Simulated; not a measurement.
Timings for CH7BN: r²SCAN and PBE0

CH7BN (SMILES C[BH2-]N) has 10 atoms, and is taken here with a charge of −1 and with spin multiplicity 3, which need not be its ground state. A run at the PBE0/def2-TZVPD level (174 basis functions) took 19 s, on 2 threads of an Arm Neoverse V2. Every run below took under a minute.

Neighbour distances include: B–N 1.56 Å, B–C 1.64 Å, N–H 1.02 Å, C–H 1.11 Å. Single point, run with an electronic-structure code. Settings: def2-TZVPD (174 functions); unrestricted. PBE0 took 19 s on 2 threads of an Arm Neoverse V2. Result: energy −121.71718 hartree.

Another geometry was used too. Neighbour distances include: B–N 1.57 Å, B–C 1.65 Å, N–H 1.02 Å, C–H 1.09 to 1.10 Å. Single point, computed with an electronic-structure code. Settings: def2-SVPD (116 functions); unrestricted; no search from other starts. r²SCAN-D4 took 4.2 s on 2 threads of an Arm Neoverse V2. Result: energy −121.64700 hartree.

The PBE0/def2-TZVPD run was launched with:
    dft run input.yaml --threads 2 --pin off --max-ram 4350MiB --events-out events.jsonl --progress --plain --runs-dir runs

Each time is the wall time of a single run on a shared host, where other jobs can slow it. The times of the program are those of a development build of December 2026. Unless noted, its times include a search for a lower state from other starts. The results hold for the settings shown, and need not be converged.
